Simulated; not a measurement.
# What HF and r²SCAN cost for CH2SSi2

CH2SSi2 (SMILES C#[Si][SiH]=S) has 6 atoms, and is taken here as neutral and with spin multiplicity 1. A run at the r²SCAN-D4/def2-SVP level (78 basis functions) finished in 1.3 s, on 2 threads of an Arm Neoverse V1. Every run below took under ten seconds.

Neighbour distances include: Si–S 2.01 Å, Si–Si 2.26 Å, Si–C 1.71 Å, Si–H 1.47 Å. Single points, computed with an electronic-structure code. Hardware for each run: 2 threads of an Arm Neoverse V1.
- r²SCAN-D4 (def2-SVP, 78 functions; no search from other starts): 1.3 s; energy −1015.90664 hartree
- HF (STO-3G, 34 functions): 0.14 s; energy −1002.66682 hartree

No cost ratio is given, since the runs differ in settings.

The r²SCAN-D4/def2-SVP run was launched with `dft run input.yaml --threads 2 --pin off --max-ram 4350MiB --events-out events.jsonl --progress --plain --runs-dir runs`.

Times are wall-clock times, each measured once on a shared host, where other jobs can slow it. The times of the program are those of a development build of December 2026. Unless noted, its times include a search for a lower state from other starts. Results belong to these settings; their convergence is not shown here.
